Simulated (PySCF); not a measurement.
# The cost of calculations on C8H13BO2

C8H13BO2 (SMILES [BH2-]1OC=C(C2CCCC2)C=[O+]1) has 24 atoms, and is taken here as neutral and with spin multiplicity 1. An NMR calculation at the PBE0/pcSseg-1 level (252 basis functions) needed 58 s in PySCF, on 1 thread of an Arm Neoverse V2. Every run below took under a minute.

Neighbour distances include: C–O 1.26 to 1.27 Å, B–O 1.53 to 1.54 Å, C–C 1.40 to 1.56 Å, C–H 1.10 Å. NMR calculations, computed with PySCF 2.14.0 (with in-house routines). Settings: pcSseg-1 (252 functions); density fitting. Each one ran with 1 thread of an Arm Neoverse V2.
- PBE0 (continuum solvent, chloroform): 58 s; mean C shielding 100.3 ppm, mean H shielding 28.34 ppm, HOMO–LUMO gap 4.43 eV
- WP04: 57 s; mean C shielding 87.6 ppm, mean H shielding 28.87 ppm, HOMO–LUMO gap 3.37 eV

No cost ratio is given, since the runs differ in settings.

Each time is the wall time of a single run on a shared host, where other jobs can slow it. The results hold for the settings shown, and need not be converged.
